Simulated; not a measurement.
Ca5Cd3F16 at 2 levels of theory: results, times and hardware

The system is a periodic cell of composition Ca5Cd3F16. A run at the r²SCAN level (96 atoms, 1×1×1 shifted k mesh) needed 6.5 s, on one NVIDIA GB300 GPU and 8 threads of an Arm Neoverse V2. Every run below took under ten seconds.

Cell: 96 atoms, space group P1, edges of 10.818 Å, angles of 90°, 13.19 Å³ per atom. Single point with forces, populations and analysis of states, run with an electronic-structure code. Settings: plane waves to 500 eV with PAW; a 1×1×1 shifted k mesh; no spin polarisation; symmetry off. r²SCAN took 6.5 s on one NVIDIA GB300 GPU and 8 threads of an Arm Neoverse V2. Result: gap 5.87 eV, largest force 0.042 eV/Å.

Starting cell: 96 atoms, space group P1, edges of 10.814 Å, angles of 90°, 13.17 Å³ per atom. Relaxation of the atoms and part of the cell, computed with an electronic-structure code. Further output: populations. Settings: plane waves to 420 eV with PAW; a 1×1×1 shifted k mesh; no spin polarisation; symmetry off. PBEsol took 8.2 s on one NVIDIA GB300 GPU and 8 threads of an Arm Neoverse V2. Result: relaxed volume 13.19 Å³/atom, gap 5.03 eV.

The r²SCAN run was launched with:
    dft run in.yaml --threads 8 --pin off --max-ram 118750MiB --runs-dir r --events-out ev --progress --plain --backend cuda --devices 0,

Times are wall-clock times, each measured once on a shared host, where other jobs can slow it. Other jobs may have used the GPU too. The program was a development build of December 2026, and later builds may differ in speed. Gaps are read on the k mesh, which can miss the band edges. Results belong to these settings; their convergence is not shown here.
